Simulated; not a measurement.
# RuIr3 at 3 levels of theory: results, times and hardware

The system is a crystal of composition RuIr3. A run at the r²SCAN level (4 atoms, 16×16×6 k mesh) took 2.1 min, on 1 thread of an Arm Neoverse V2.

Cell: 4 atoms, space group P4/mmm, edges of 2.723, 2.723 and 7.720 Å, angles of 90°, 14.31 Å³ per atom. Single points with forces, stress, bands on a path, DOS, Bader charges and populations, run with an electronic-structure code. Settings: a 16×16×6 k mesh; no spin polarisation. Hardware for each run: 1 thread of an Arm Neoverse V2.

| Method | Basis | Gap (eV) | Pressure (GPa) | Largest force (eV/Å) | Wall time | Notes |
| --- | --- | --- | --- | --- | --- | --- |
| LDA | PAW, 420 eV | none | −16.8 | 0.013 | 77 s |  |
| PBE | PAW, 420 eV | none | 0.0 | 0.003 | 78 s | also fields on a grid |
| r²SCAN | PAW, 500 eV | none | −7.1 | 0.018 | 2.1 min | also fields on a grid |

No ratio to PBE is drawn for r²SCAN, since the runs differ in settings.

The r²SCAN run was launched with `dft run input.yaml --threads 1 --pin off --max-ram 2560MiB --backend cpu --events-out ev --progress --plain --runs-dir out`.

Each time is the wall time of a single run on a shared host, where other jobs can slow it. The program was a development build of December 2026, and later builds may differ in speed. Results belong to these settings; their convergence is not shown here.
